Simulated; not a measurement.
# C10H8I2N2Ni at 6 levels of theory: results, times and hardware

C10H8I2N2Ni has 23 atoms, and is taken here with a charge of −1 and with spin multiplicity 2. A run at the PBE0-D4/def2-TZVP level (565 basis functions) finished in 17 s, on one NVIDIA H100 GPU and 2 threads of an AMD EPYC 7R13 (Zen 3). Every run below took under a minute.

Neighbour distances include: Ni–I 2.51 Å, Ni–N 1.91 Å, C–N 1.35 to 1.37 Å, C–C 1.40 to 1.46 Å. Single points, computed with an electronic-structure code. Settings: def2-TZVP (565 functions); unrestricted; no search from other starts; density fitting; core potential. Hardware for each run: one NVIDIA H100 GPU and 2 threads of an AMD EPYC 7R13 (Zen 3).

| Method | Energy (hartree) | Wall time | Notes |
| --- | --- | --- | --- |
| BLYP-D4 | −2599.41384 | 7.0 s | started from an earlier run |
| PBE-D4 | −2598.71244 | 14 s | started from an earlier run |
| r²SCAN-D4 | −2599.49686 | 25 s | started from an earlier run |
| LC-ωPBE | −2599.00838 | 33 s | started from an earlier run |
| PBE0-D4 | −2598.75454 | 17 s |  |
| ωB97M-V | −2599.21449 | 50 s | started from an earlier run |

No ratio to PBE-D4 is drawn for the higher levels, because of different settings or a start from an earlier run. The highest filled level lies above zero in at least one run, where the extra charge is then held only by the finite basis. ⟨S²⟩ of the unrestricted determinant reaches 1.08, against 0.75 for a pure spin state.

The PBE0-D4 run was launched with `dft run in.yaml --threads 2 --pin off --events-out ev --progress --plain --max-ram 22528MiB --backend cuda --devices 0, --max-vram 18GiB`.

Each time is the wall time of a single run on a host shared with other jobs, which makes it rough. Other jobs may have used the GPU too. The times of the program are those of a development build of December 2026. Results belong to these settings; their convergence is not shown here.
